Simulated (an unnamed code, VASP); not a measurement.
What PBE and PBE0 cost for Na2InAl

The system is a crystal of composition Na2InAl. A run at the PBE0 level (8 atoms, 3×3×1 k mesh) took 31 min in VASP, with 1 MPI rank on an AMD EPYC 7R13 (Zen 3).

Cell: 8 atoms, space group P6_3/mmc, edges of 5.003, 5.003 and 10.004 Å, angles of 90°, 90° and 120°, 27.11 Å³ per atom. Single point with forces and stress, run with VASP 6.6.1. Settings: plane waves to 400 eV with PAW (Al, In_d, Na_pv); a 3×3×1 k mesh; no spin polarisation. PBE0 took 31 min with 1 MPI rank on an AMD EPYC 7R13 (Zen 3). Result: no gap, pressure −2.6 GPa, largest force 0.084 eV/Å.

The time of PBE0 includes a first step with PBE, which took 29 s.

The starting cell is the same as above. Relaxation of cell and atoms, run with the unnamed code. Further output: DOS, Bader charges, populations and fields on a grid. Settings: plane waves to 420 eV with PAW; a 6×6×4 k mesh; no spin polarisation; started from an earlier run. PBE result: relaxed volume 26.69 Å³/atom, no gap.

Each step of the PBE0 run was launched with:
    mpirun -np 1 vasp_std > vasp.out

Times are wall-clock times, each measured once on a host shared with other jobs, which makes it rough. The 3×3×1 mesh is coarse, and a denser one would cost more. The results hold for the settings shown, and need not be converged.
